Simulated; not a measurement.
# C2HAlCa: results and run times by method

C2HAlCa (SMILES [CH]1=[C]2[Ca][Al]12) has 5 atoms, and is taken here as neutral and with spin multiplicity 3, which need not be its ground state. A run at the CCSD(T)/def2-TZVPP level (154 basis functions) took 3.6 min, on 1 thread of an Arm Neoverse V1. Every run below took under five minutes.

Neighbour distances include: Ca–Al 2.87 Å, Ca–C 2.43 Å, Al–C 2.03 to 2.08 Å, C–C 1.31 Å. Single points, computed with an electronic-structure code. Settings: unrestricted. Hardware for each run: 1 thread of an Arm Neoverse V1.

| Method | Basis | Energy (hartree) | Wall time | Notes |
| --- | --- | --- | --- | --- |
| r²SCAN-D4 | def2-SVP (75 functions) | −996.37765 | 7.8 s | no search from other starts |
| HF | STO-3G (33 functions) | −984.18500 | 0.99 s |  |

No ratio is drawn from the two times, since the runs differ in settings.

Another geometry was used too. Neighbour distances include: Ca–Al 3.27 Å, Ca–C 2.35 Å, Al–C 2.10 to 2.15 Å, C–C 1.28 Å. Single point, computed with an electronic-structure code. Settings: def2-TZVPP (154 functions); unrestricted. CCSD(T) (12 frozen orbitals) took 3.6 min on 1 thread of an Arm Neoverse V1. Result: energy −995.55715 hartree, correlation energy −0.61252 hartree.

The CCSD(T)/def2-TZVPP run was launched with `dft run input.yaml --threads 1 --pin off --max-ram 2610MiB --events-out events.jsonl --progress --plain --runs-dir runs`.

Times are wall-clock times, each measured once on a host shared with other jobs, which makes it rough. The times of the program are those of a development build of December 2026. Unless noted, its times include a search for a lower state from other starts. Results belong to these settings; their convergence is not shown here.
